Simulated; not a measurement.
# SiHOF at 11 levels of theory: results, times and hardware

SiHOF has 4 atoms, and is taken here as neutral and with spin multiplicity 1. A run at the CCSD(T)/def2-TZVPP level (118 basis functions) finished in 8.1 s, on 1 thread of an Arm Neoverse V2. Every run below took under ten seconds.

Neighbour distances: Si–F 1.61 Å, Si–O 1.52 Å, Si–H 1.47 Å. Single points, run with an electronic-structure code. Settings: def2-TZVPP (118 functions). Each run used 1 thread of an Arm Neoverse V2.

| Method | Energy (hartree) | Correlation energy (hartree) | Wall time | Notes |
| --- | --- | --- | --- | --- |
| PBE | −464.99462 | – | 1.0 s |  |
| SVWN5 | −462.99706 | – | 0.64 s |  |
| r²SCAN | −465.21044 | – | 2.5 s |  |
| HF | −463.96433 | – | 0.58 s |  |
| B3LYP | −465.33488 | – | 1.3 s |  |
| CAM-B3LYP | −465.27617 | – | 1.5 s |  |
| PBE0-D4 | −465.01263 | – | 1.3 s |  |
| B2PLYP | −465.10157 | – | 2.4 s | 7 frozen orbitals |
| MP2 | −464.56940 | −0.60506 | 0.95 s | 7 frozen orbitals |
| RPA@PBE | −464.84385 | −0.92640 | 2.5 s | 7 frozen orbitals |
| CCSD(T) | −464.59399 | −0.62965 | 8.1 s | 7 frozen orbitals |

At the same numerical settings on the same kind of machine, PBE0-D4 took about 1.2 times as long as PBE, B2PLYP about 2.3 times and RPA@PBE about 2.4 times. No ratio to PBE is drawn for MP2 or CCSD(T), since the runs differ in settings. MP2 gives 96 % of the correlation energy of CCSD(T).

The CCSD(T) run was launched with `dft run run.yaml --threads 1 --pin off --max-ram 3480MiB --events-out events.jsonl --progress --plain --runs-dir runs`.

Times are wall-clock times, each measured once on a shared host, where other jobs can slow it. The program was a development build of December 2026, and later builds may differ in speed. Unless noted, its times include a search for a lower state from other starts. Results belong to these settings; their convergence is not shown here.
